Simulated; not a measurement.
# CH9AlGaNO at 2 levels of theory: results, times and hardware

CH9AlGaNO has 14 atoms, and is taken here as neutral and with spin multiplicity 1. A run at the r²SCAN-D4/def2-SVP level (137 basis functions) needed 4.8 s, on 2 threads of an Intel Xeon at 2.5 GHz (Skylake/Cascade Lake). Every run below took under ten seconds.

Neighbour distances include: Ga–Al 2.70 Å, Ga–N 2.01 Å, Ga–C 2.02 Å, Al–O 1.64 Å. Single points, run with an electronic-structure code. Each one ran with 2 threads of an Intel Xeon at 2.5 GHz (Skylake/Cascade Lake).
- r²SCAN-D4 (def2-SVP, 137 functions; no search from other starts): 4.8 s; energy −2340.29673 hartree
- HF (STO-3G, 51 functions): 0.89 s; energy −2310.17613 hartree

No ratio is drawn from the two times, since the runs differ in settings.

The r²SCAN-D4/def2-SVP run was launched with `dft run input.yaml --threads 2 --pin off --max-ram 4350MiB --events-out events.jsonl --progress --plain --runs-dir runs`.

Times are wall-clock times, each measured once on a shared host, where other jobs can slow it. The program was a development build of December 2026, and later builds may differ in speed. Unless noted, its times include a search for a lower state from other starts. The results hold for the settings shown, and need not be converged.
